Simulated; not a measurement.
# How long does r²SCAN take for C5H2ClNO?

C5H2ClNO (SMILES C#Cc1cnoc1Cl) has 10 atoms, and is taken here as neutral and with spin multiplicity 1. A run at the r²SCAN-D4/def2-SVP level (126 basis functions) needed 1.9 s, on 2 threads of an Intel Xeon at 2.7 GHz.

Neighbour distances include: C–Cl 1.69 Å, N–O 1.35 Å, C–O 1.34 Å, C–N 1.30 Å. Single points, computed with an electronic-structure code. Each one ran with 2 threads of an Intel Xeon at 2.7 GHz.

| Method | Basis | Energy (hartree) | Wall time | Notes |
| --- | --- | --- | --- | --- |
| r²SCAN-D4 | def2-SVP (126 functions) | −781.18673 | 1.9 s | no search from other starts |
| HF | STO-3G (46 functions) | −770.20842 | 0.34 s |  |

No cost ratio is given, since the runs differ in settings.

The r²SCAN-D4/def2-SVP run was launched with `dft run input.yaml --threads 2 --pin off --max-ram 4350MiB --events-out events.jsonl --progress --plain --runs-dir runs`.

Times are wall-clock times, each measured once on a shared host, where other jobs can slow it. The program was a development build of December 2026, and later builds may differ in speed. Unless noted, its times include a search for a lower state from other starts. The results hold for the settings shown, and need not be converged.
